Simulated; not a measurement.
# BSi4H9OCl2 at 11 levels of theory: results, times and hardware

BSi4H9OCl2 has 17 atoms, and is taken here as neutral and with spin multiplicity 1. A run at the CCSD(T)/def2-TZVPP level (440 basis functions) took 28 s, on one NVIDIA H100 GPU and 4 threads of an AMD EPYC 7R13 (Zen 3). Every run below took under a minute.

Neighbour distances include: Si–Si 2.34 to 2.35 Å, B–Cl 1.75 to 1.77 Å, Si–O 1.69 Å, B–O 1.33 Å. The geometry need not be a minimum. Single points, run with an electronic-structure code. Each one ran with one NVIDIA H100 GPU and 4 threads of an AMD EPYC 7R13 (Zen 3).

| Method | Basis | Energy (hartree) | Correlation energy (hartree) | HOMO–LUMO gap (eV) | Wall time | Notes |
| --- | --- | --- | --- | --- | --- | --- |
| LDA | def2-TZVPP (440 functions) | −2175.64839 | – | – | 4.0 s |  |
| PBE-D4 | def2-TZVPP (440 functions) | −2183.04526 | – | – | 4.2 s |  |
| B97M-V | def2-TZVPP (440 functions) | −2183.59949 | – | – | 6.5 s |  |
| r²SCAN-D4 | def2-TZVPP (440 functions) | −2183.92216 | – | – | 4.6 s |  |
| B3LYP-D4 | def2-TZVPP (440 functions) | −2184.29131 | – | – | 4.0 s |  |
| PBE0-D4 | def2-TZVPP (440 functions) | −2183.24468 | – | 6.74 | 6.5 s |  |
| ωB97M-V | def2-TZVPP (440 functions) | −2183.95453 | – | – | 5.5 s |  |
| B2PLYP | def2-TZVPP (440 functions) | −2183.30975 | – | – | 5.0 s | 32 frozen orbitals |
| MP2 | def2-QZVPP (804 functions) | −2181.17416 | −1.30455 | – | 14 s | 32 frozen orbitals |
| RPA@PBE | def2-TZVPP (440 functions) | −2181.80681 | −2.12092 | – | 5.5 s | 32 frozen orbitals |
| CCSD(T) | def2-TZVPP (440 functions) | −2181.17122 | −1.36702 | – | 28 s | 32 frozen orbitals |

No ratio to PBE-D4/def2-TZVPP is drawn for the higher levels, because of different settings or a GPU on a shared host.

The CCSD(T)/def2-TZVPP run was launched with `dft run in.yaml --threads 4 --pin off --events-out ev --progress --plain --max-ram 66560MiB --backend cuda --devices 0, --max-vram 37GiB`.

Each time is the wall time of a single run on a host shared with other jobs, which makes it rough. Other jobs may have used the GPU too. The times of the program are those of a development build of December 2026. Unless noted, its times include a search for a lower state from other starts. The results hold for the settings shown, and need not be converged.
